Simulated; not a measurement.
Timings for C4H4BFN2: r²SCAN, CCSD(T) and more

C4H4BFN2 (SMILES Bc1nccnc1F) has 12 atoms, and is taken here as neutral and with spin multiplicity 1. A run at the CCSD(T)/def2-SVP level (132 basis functions) needed 12 s, on 2 threads of an Intel Xeon 6975P-C (Granite Rapids). Every run below took under a minute.

Neighbour distances include: C–F 1.32 Å, C–N 1.31 to 1.35 Å, C–C 1.40 to 1.41 Å, B–C 1.55 Å. Single points, run with an electronic-structure code. Each run used 2 threads of an Intel Xeon 6975P-C (Granite Rapids).

Method   Basis                       Energy (hartree)  Correlation energy (hartree)  Wall time  Notes
MP2      def2-TZVPP (304 functions)  −388.28343        −1.34540                      8.1 s      8 frozen orbitals
CCSD(T)  def2-SVP (132 functions)    −387.65460        −1.16412                      12 s       8 frozen orbitals

No ratio is drawn from the two times, since the runs differ in settings.

Another geometry was used too. Neighbour distances include: C–F 1.33 Å, C–N 1.32 to 1.34 Å, C–C 1.39 to 1.41 Å, B–C 1.56 Å. Single point, run with an electronic-structure code. Settings: def2-SVP (132 functions); no search from other starts. r²SCAN-D4 took 1.4 s on 2 threads of an Intel Xeon 6975P-C (Granite Rapids). Result: energy −388.48959 hartree, HOMO–LUMO gap 2.83 eV.

The CCSD(T)/def2-SVP run was launched with:
    dft run input.yaml --threads 2 --pin off --max-ram 5220MiB --events-out events.jsonl --progress --plain --runs-dir runs

Each time is the wall time of a single run on a shared host, where other jobs can slow it. The program was a development build of December 2026, and later builds may differ in speed. Unless noted, its times include a search for a lower state from other starts. Results belong to these settings; their convergence is not shown here.
